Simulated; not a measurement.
# What PBE and PBE0 cost for Cu4Te

Cu4Te has 5 atoms, and is taken here with a charge of +1 and with spin multiplicity 2. A run at the PBE0-D4/def2-TZVP level (230 basis functions) took 21 s, on 4 threads of an Arm Neoverse V2. Every run below took under a minute.

Neighbour distances: Cu–Te 2.54 Å, Cu–Cu 2.35 to 2.38 Å. Single points, run with an electronic-structure code. Settings: def2-TZVP (230 functions); unrestricted; no search from other starts; core potential. Each one ran with 4 threads of an Arm Neoverse V2.
- PBE-D4 (started from an earlier run): 10 s; energy −6829.06773 hartree
- r²SCAN-D4 (started from an earlier run): 21 s; energy −6830.08283 hartree
- PBE0-D4: 21 s; energy −6829.04776 hartree

No ratio to PBE-D4 is drawn for r²SCAN-D4 or PBE0-D4, because of different settings or a start from an earlier run.

The PBE0-D4 run was launched with `dft run in.yaml --threads 4 --pin off --events-out ev --progress --plain --max-ram 4787MiB`.

Each time is the wall time of a single run on a host shared with other jobs, which makes it rough. The times of the program are those of a development build of December 2026. Results belong to these settings; their convergence is not shown here.
